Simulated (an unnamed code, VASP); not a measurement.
# Timings for ZrSe: PBE, B3LYP and more

The system is a crystal of composition ZrSe. A run at the B3LYP level (2 atoms, 5×5×4 k mesh) needed 15 s in the unnamed code, on one NVIDIA H100 GPU and 2 threads of an AMD EPYC 7R13 (Zen 3).

Cell: 2 atoms, space group P-6m2, edges of 3.578, 3.578 and 3.629 Å, angles of 90°, 90° and 120°, 20.11 Å³ per atom. Single points with forces and stress, run with the unnamed code. Settings: no spin polarisation.

| Method | Basis | k mesh | Gap (eV) | Pressure (GPa) | Wall time | Hardware | Notes |
| --- | --- | --- | --- | --- | --- | --- | --- |
| PBE | all-electron LAPW | 5×5×4 | none | 0.6 | 5.2 s | 1 thread, Arm Neoverse V2 |  |
| r²SCAN | PAW, 500 eV | 9×9×7 | none | 0.0 | 29 s | 2 threads, AMD EPYC (Zen 3) | also bands on a path, fields on a grid and band characters |
| HF | PAW, 420 eV | 5×5×4 | none | 7.2 | 13 s | 1 × NVIDIA H100 + 2 threads, AMD EPYC 7R13 (Zen 3) |  |
| B3LYP | PAW, 420 eV | 5×5×4 | none | 3.6 | 15 s | 1 × NVIDIA H100 + 2 threads, AMD EPYC 7R13 (Zen 3) |  |
| HSE06 | PAW, 420 eV | 5×5×4 | none | −2.3 | 84 s | 1 × NVIDIA H100 + 2 threads, AMD EPYC 7R13 (Zen 3) | also bands on a path |
| PBE0 | PAW, 420 eV | 5×5×4 | none | −2.3 | 13 s | 1 × NVIDIA H100 + 2 threads, AMD EPYC 7R13 (Zen 3) |  |

No ratio to PBE is drawn for the higher levels, since the runs differ in hardware and settings.

The starting cell is the same as above. Relaxations of cell and atoms, computed with the unnamed code. Settings: plane waves to 420 eV with PAW; no spin polarisation.

| Method | k mesh | Relaxed volume (Å³/atom) | Gap (eV) | Wall time | Hardware |
| --- | --- | --- | --- | --- | --- |
| PBE | 9×9×7 | 20.17 | none | 21 s | 2 threads, Intel Xeon at 2.5 GHz (Skylake/Cascade Lake) |
| PBE0 | 5×5×4 | 19.75 | none | 55 s | 1 × NVIDIA H100 + 2 threads, AMD EPYC 7R13 (Zen 3) |

No ratio is drawn from the two times, since the runs differ in hardware and settings.

The cell is the same as at the start above. Single points with forces and stress, computed with VASP 6.6.1. Settings: no spin polarisation.

| Method | Basis | k mesh | Gap (eV) | Pressure (GPa) |
| --- | --- | --- | --- | --- |
| PBE | PAW (Se, Zr_sv), 520 eV | 4×4×4 | none | 0.9 |
| r²SCAN | PAW (Se, Zr_sv), 520 eV | 13×13×11 | none | 0.1 |
| HSE06 | PAW (Se, Zr_sv), 400 eV | 6×6×4 | none | −2.5 |

Each step of the HSE06 (VASP) run was launched with `mpirun -np 1 vasp_std > vasp.out`.

Times are wall-clock times, each measured once on a shared host, where other jobs can slow it. Other jobs may have used the GPU too. The times of the unnamed code are those of a development build of December 2026. The 4×4×4 mesh is coarse, and a denser one would cost more. Results belong to these settings; their convergence is not shown here.
